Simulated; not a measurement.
What PBE and r²SCAN cost for Sn2TeS

The system is a crystal of composition Sn2TeS. A run at the r²SCAN level (8 atoms, 12×12×4 k mesh) took 25 s, on 4 threads of an Intel Xeon 6975P-C (Granite Rapids), building on an earlier run. Every run below took under a minute.

Cell: 8 atoms, space group P6_3mc, edges of 4.268, 4.268 and 15.498 Å, angles of 90°, 90° and 120°, 30.56 Å³ per atom. Single points with analysis of states, computed with an electronic-structure code. Settings: a 12×12×4 k mesh; no spin polarisation; started from an earlier run. Each one ran with 4 threads of an Intel Xeon 6975P-C (Granite Rapids).

Method  Basis        Gap (eV)  Wall time
PBE     PAW, 420 eV  0.08      12 s
r²SCAN  PAW, 500 eV  0.18      25 s

No ratio is drawn from the two times, since the runs differ in settings.

The r²SCAN run was launched with:
    dft run input.yaml --threads 4 --pin off --max-ram 8192MiB --backend cpu --events-out ev --progress --plain --runs-dir out

Times are wall-clock times, each measured once on a host shared with other jobs, which makes it rough. The program was a development build of December 2026, and later builds may differ in speed. Gaps are read on the k mesh, which can miss the band edges. The results hold for the settings shown, and need not be converged.
